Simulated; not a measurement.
How long does r²SCAN take for AlSi2H5?

AlSi2H5 has 8 atoms, and is taken here as neutral and with spin multiplicity 1. A run at the r²SCAN-D4/def2-SVP level (79 basis functions) took 4.5 s, on 1 thread of an Intel Xeon at 2.5 GHz (Skylake/Cascade Lake).

Neighbour distances: Al–Si 2.43 to 2.47 Å, Si–H 1.49 Å, Al–H 1.59 to 1.73 Å. Single points, run with an electronic-structure code. Each run used 1 thread of an Intel Xeon at 2.5 GHz (Skylake/Cascade Lake).

Method     Basis                    Energy (hartree)  Wall time  Notes
r²SCAN-D4  def2-SVP (79 functions)  −823.86077        4.5 s      no search from other starts
HF         STO-3G (32 functions)    −812.83512        0.77 s

No cost ratio is given, since the runs differ in settings.

The r²SCAN-D4/def2-SVP run was launched with:
    dft run input.yaml --threads 1 --pin off --max-ram 2610MiB --events-out events.jsonl --progress --plain --runs-dir runs

Each time is the wall time of a single run on a host shared with other jobs, which makes it rough. The program was a development build of December 2026, and later builds may differ in speed. Unless noted, its times include a search for a lower state from other starts. The results hold for the settings shown, and need not be converged.
